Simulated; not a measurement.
# The cost of calculations on C2BeSe2

C2BeSe2 has 5 atoms, and is taken here as neutral and with spin multiplicity 1. A run at the r²SCAN-D4/def2-SVP level (101 basis functions) took 7.8 s, on 1 thread of an AMD EPYC (Zen 3). Every run below took under ten seconds.

Neighbour distances include: Se–Se 2.35 Å, C–Se 2.03 to 2.11 Å, Be–Se 2.05 to 2.39 Å, C–C 1.29 Å. Single points, computed with an electronic-structure code. Hardware for each run: 1 thread of an AMD EPYC (Zen 3).

| Method | Basis | Energy (hartree) | Wall time | Notes |
| --- | --- | --- | --- | --- |
| r²SCAN-D4 | def2-SVP (101 functions) | −4893.22936 | 7.8 s | no search from other starts |
| HF | STO-3G (51 functions) | −4836.24058 | 1.9 s |  |

No cost ratio is given, since the runs differ in settings.

The r²SCAN-D4/def2-SVP run was launched with `dft run input.yaml --threads 1 --pin off --max-ram 2610MiB --events-out events.jsonl --progress --plain --runs-dir runs`.

Each time is the wall time of a single run on a shared host, where other jobs can slow it. The times of the program are those of a development build of December 2026. Unless noted, its times include a search for a lower state from other starts. Results belong to these settings; their convergence is not shown here.
